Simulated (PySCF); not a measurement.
# Timings for C2H14FNSi4: B97-2 and PBE0

C2H14FNSi4 (SMILES C[SiH](CF)[SiH2]N([SiH3])[SiH3]) has 22 atoms, and is taken here as neutral and with spin multiplicity 1. A run at the PBE0/def2-SVP level (198 basis functions) needed 17 s in PySCF, on 1 thread of an Arm Neoverse V1. Every run below took under a minute.

Neighbour distances include: Si–Si 2.32 Å, Si–N 1.74 to 1.76 Å, Si–C 1.91 to 1.93 Å, C–F 1.39 Å. NMR calculation, computed with PySCF 2.14.0 (with in-house routines). Settings: 6-31G* (156 functions); density fitting. B97-2 took 26 s on 1 thread of an Arm Neoverse V1. Result: mean C shielding 160.2 ppm, mean H shielding 28.56 ppm, HOMO–LUMO gap 6.35 eV.

The geometry is the same as above. Single point, run with PySCF 2.14.0 (with in-house routines). Settings: def2-SVP (198 functions); density fitting. PBE0 took 17 s on 1 thread of an Arm Neoverse V1. Result: energy −1395.94412 hartree, HOMO–LUMO gap 6.62 eV, dipole 1.37 D.

Times are wall-clock times, each measured once on a shared host, where other jobs can slow it. Results belong to these settings; their convergence is not shown here.
